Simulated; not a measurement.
Li17Nb16O48: results and run times by method

The system is a supercell of composition Li17Nb16O48 with a charge of +1 per cell. A run at the HSE06 level (81 atoms, 1×1×1 k mesh) took 1.7 min, on 8 threads of an Intel Xeon Platinum 8375C (Ice Lake).

Cell: 81 atoms, edges of 11.101 Å, angles of 55.7°, 10.76 Å³ per atom. Single points with forces, computed with an electronic-structure code. Settings: no spin polarisation. Hardware for each run: 8 threads of an Intel Xeon Platinum 8375C (Ice Lake).

Method  Basis                         k mesh         Gap (eV)  Largest force (eV/Å)  Wall time
PBE     PAW (an earlier set), 420 eV  1×1×1 shifted  3.67      0.153                 10 s
r²SCAN  PAW (an earlier set), 500 eV  1×1×1          4.04      0.141                 15 s
HSE06   PAW (an earlier set), 420 eV  1×1×1          5.08      0.465                 1.7 min

No ratio to PBE is drawn for r²SCAN or HSE06, since the runs differ in settings.

The HSE06 run was launched with:
    dft run input.yaml --threads 8 --pin off --max-ram 18841MiB --backend cpu --events-out ev --progress --plain --runs-dir out

Each time is the wall time of a single run on a host shared with other jobs, which makes it rough. The times of the program are those of a development build of December 2026. Gaps lie between the cell's highest filled and lowest empty level on the k mesh. The 1×1×1 mesh is coarse, and a denser one would cost more. The results hold for the settings shown, and need not be converged.
